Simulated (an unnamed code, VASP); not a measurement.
How long does HSE06 take for Cs7CrSn8I24?

The system is a supercell of composition Cs7CrSn8I24. A run at the HSE06 level (40 atoms, 1×1×1 shifted k mesh) took 56 s in the unnamed code, on one NVIDIA GB200 GPU and 8 threads of an Arm Neoverse V2.

Cell: 40 atoms, edges of 12.314 Å, angles of 90°, 46.69 Å³ per atom. Single point with forces, populations and analysis of states, computed with the unnamed code. Settings: plane waves to 420 eV with PAW; a 1×1×1 shifted k mesh; spin-polarised; symmetry off. HSE06 took 56 s on one NVIDIA GB200 GPU and 8 threads of an Arm Neoverse V2. Result: largest force 0.261 eV/Å.

At one k point in this cell, the results of HSE06 may be off.

The cell is the same as above. Single point with forces, stress, populations and fields on a grid, computed with VASP 6.6.1. Settings: plane waves to 520 eV with PAW (Cr_pv, Cs_sv, I, Sn_d); a 1×1×1 shifted k mesh; spin-polarised; symmetry off. PBEsol result: gap 0.71 eV, pressure −0.5 GPa, largest force 0.028 eV/Å, net moment 5.00 μB.

The HSE06 run was launched with:
    dft run in.yaml --threads 8 --pin off --max-ram 118750MiB --runs-dir r --events-out ev --progress --plain --backend cuda --devices 0, --max-vram 170GiB

Times are wall-clock times, each measured once on a host shared with other jobs, which makes it rough. Other jobs may have used the GPU too. The times of the unnamed code are those of a development build of December 2026. With spin, its times can include a search for a lower state. Gaps lie between the cell's highest filled and lowest empty level on the k mesh. Results belong to these settings; their convergence is not shown here.
